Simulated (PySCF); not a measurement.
# Timings for C7H14Ge: ωB97X-D and PBE0

C7H14Ge (SMILES C=C[CH2][GeH]1[CH2]C(C)[CH2]1) has 22 atoms, and is taken here as neutral and with spin multiplicity 1. An NMR calculation at the PBE0/pcSseg-1 level (230 basis functions) finished in 95 s in PySCF, on 1 thread of an Arm Neoverse N1. Every run below took under five minutes.

Neighbour distances: Ge–C 1.97 to 1.98 Å, C–C 1.34 to 1.55 Å, Ge–H 1.55 Å, C–H 1.09 to 1.11 Å. NMR calculations, run with PySCF 2.14.0 (with in-house routines). Settings: pcSseg-1 (230 functions); density fitting. Each one ran with 1 thread of an Arm Neoverse N1.

| Method | Mean C shielding (ppm) | Mean H shielding (ppm) | HOMO–LUMO gap (eV) | Wall time | Notes |
| --- | --- | --- | --- | --- | --- |
| PBE0 | 127.4 | 28.63 | 7.08 | 95 s | continuum solvent, acetone; also field gradients |
| ωB97X-D | 127.8 | 28.87 | 10.67 | 2.0 min |  |

No ratio is drawn from the two times, since the runs differ in settings.

Times are wall-clock times, each measured once on a shared host, where other jobs can slow it. The results hold for the settings shown, and need not be converged.
